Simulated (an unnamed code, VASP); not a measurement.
Ru2FeGa: PBE and r²SCAN

The system is a crystal of composition Ru2FeGa. A relaxation of cell and atoms at the r²SCAN level (4 atoms, 14×14×14 k mesh) took 6.2 min in the unnamed code, on 1 thread of an Arm Neoverse V1.

Starting cell: 4 atoms, space group Fm-3m, edges of 4.235 Å, angles of 60°, 13.43 Å³ per atom. Relaxation of cell and atoms, computed with the unnamed code. Further output: populations. Settings: plane waves to 500 eV with PAW; a 14×14×14 k mesh; spin-polarised. r²SCAN took 6.2 min on 1 thread of an Arm Neoverse V1. Result: relaxed volume 13.17 Å³/atom, no gap, net moment 3.27 μB.

The cell is the same as at the start above. Single point with populations, run with VASP 6.6.1. Settings: plane waves to 600 eV with PAW (Fe, Ga_d, Ru_pv); a 6×6×6 k mesh; spin-polarised; PBE. Result: no gap, pressure 0.0 GPa, net moment 3.20 μB.

The r²SCAN run was launched with:
    dft run input.yaml --threads 1 --pin off --max-ram 2560MiB --backend cpu --events-out ev --progress --plain --runs-dir out

Each time is the wall time of a single run on a shared host, where other jobs can slow it. The times of the unnamed code are those of a development build of December 2026. With spin, its times can include a search for a lower state. Some runs may not have reached the lowest state. Results belong to these settings; their convergence is not shown here.
